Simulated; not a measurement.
# How long does HSE06 take for W15CS32?

The system is a slab of composition W15CS32. A run at the HSE06 level (48 atoms, 1×1×1 k mesh) needed 7.0 min, on 7 threads of an Arm Neoverse V2.

Starting cell: 48 atoms, edges of 12.581, 12.581 and 18.000 Å, angles of 90°, 90° and 120°. Relaxation of the atoms, run with an electronic-structure code. Further output: populations. Settings: plane waves to 420 eV with PAW; a 1×1×1 k mesh; no spin polarisation. PBEsol took 3.4 min on 7 threads of an Arm Neoverse V2. Result: gap 0.49 eV.

Cell: 48 atoms, edges of 12.581, 12.581 and 18.000 Å, angles of 90°, 90° and 120°. Its atoms' positions may differ from those above. Single point with forces, populations and analysis of states, run with an electronic-structure code. Settings: plane waves to 420 eV with PAW; a 1×1×1 k mesh; no spin polarisation. HSE06 took 7.0 min on 7 threads of an Arm Neoverse V2. Result: gap 0.87 eV, largest force 0.440 eV/Å.

The HSE06 run was launched with `dft run in.yaml --threads 7 --pin off --max-ram 13300MiB --runs-dir r --events-out ev --progress --plain`.

Each time is the wall time of a single run on a host shared with other jobs, which makes it rough. The times of the program are those of a development build of December 2026. Gaps lie between the cell's highest filled and lowest empty level on the k mesh. Results belong to these settings; their convergence is not shown here.
